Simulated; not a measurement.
# CH2ClFGa: results and run times by method

CH2ClFGa (SMILES [CH2][Ga]([F])[Cl]) has 6 atoms, and is taken here as neutral and with spin multiplicity 2. A run at the CCSD(T)/def2-SVP level (88 basis functions) took 14 s, on 2 threads of an Intel Xeon Platinum 8259CL (Cascade Lake). Every run below took under a minute.

Neighbour distances: Ga–Cl 2.15 Å, Ga–F 1.75 Å, Ga–C 1.92 Å, C–H 1.09 Å. Single points, run with an electronic-structure code. Settings: unrestricted. Each one ran with 2 threads of an Intel Xeon Platinum 8259CL (Cascade Lake).
- PBE0 (def2-TZVPD, 195 functions; also forces): 9.0 s; energy −2523.77788 hartree, dipole 3.11 D
- MP2 (def2-TZVPP, 180 functions; 16 frozen orbitals): 4.8 s; energy −2522.16062 hartree, correlation energy −0.79616 hartree
- CCSD(T) (def2-SVP, 88 functions; 16 frozen orbitals): 14 s; energy −2521.45721 hartree, correlation energy −0.67135 hartree

No ratio to PBE0/def2-TZVPD is drawn for MP2/def2-TZVPP or CCSD(T)/def2-SVP, since the runs differ in settings.

Another geometry was used too. Neighbour distances: Ga–Cl 2.08 Å, Ga–F 1.76 Å, Ga–C 1.97 Å, C–H 1.08 Å. Single point, run with an electronic-structure code. Settings: def2-SVP (88 functions); unrestricted; no search from other starts. r²SCAN-D4 took 2.4 s on 2 threads of an Intel Xeon Platinum 8259CL (Cascade Lake). Result: energy −2523.64831 hartree.

The CCSD(T)/def2-SVP run was launched with `dft run input.yaml --threads 2 --pin off --max-ram 4350MiB --events-out events.jsonl --progress --plain --runs-dir runs`.

Each time is the wall time of a single run on a host shared with other jobs, which makes it rough. The times of the program are those of a development build of December 2026. Unless noted, its times include a search for a lower state from other starts. The results hold for the settings shown, and need not be converged.
